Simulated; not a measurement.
What r²SCAN and CCSD(T) cost for GeSiNH2F

GeSiNH2F (SMILES F[SiH2][N+]#[Ge-]) has 6 atoms, and is taken here as neutral and with spin multiplicity 1. A run at the CCSD(T)/def2-TZVP level (159 basis functions) took 34 s, on 2 threads of an Arm Neoverse V2. Every run below took under a minute.

Neighbour distances: Ge–N 1.67 Å, Si–F 1.63 Å, Si–N 1.71 Å, Si–H 1.49 Å. Single points, computed with an electronic-structure code. Each run used 2 threads of an Arm Neoverse V2.

Method   Basis                       Energy (hartree)  Correlation energy (hartree)  HOMO–LUMO gap (eV)  Dipole (D)  Wall time  Notes
PBE0     def2-TZVPD (192 functions)  −2521.91100       –                             5.78                3.30        5.1 s      also forces
CCSD(T)  def2-TZVP (159 functions)   −2520.35526       −0.83519                      –                   –           34 s       16 frozen orbitals

No ratio is drawn from the two times, since the runs differ in settings.

Another geometry was used too. Neighbour distances: Ge–N 1.65 Å, Si–F 1.61 Å, Si–N 1.71 Å, Si–H 1.46 Å. Single point, computed with an electronic-structure code. Settings: def2-SVP (88 functions); no search from other starts. r²SCAN-D4 took 1.1 s on 2 threads of an Arm Neoverse V2. Result: energy −2521.78948 hartree.

The CCSD(T)/def2-TZVP run was launched with:
    dft run input.yaml --threads 2 --pin off --max-ram 4350MiB --events-out events.jsonl --progress --plain --runs-dir runs

Times are wall-clock times, each measured once on a host shared with other jobs, which makes it rough. The program was a development build of December 2026, and later builds may differ in speed. Unless noted, its times include a search for a lower state from other starts. The results hold for the settings shown, and need not be converged.
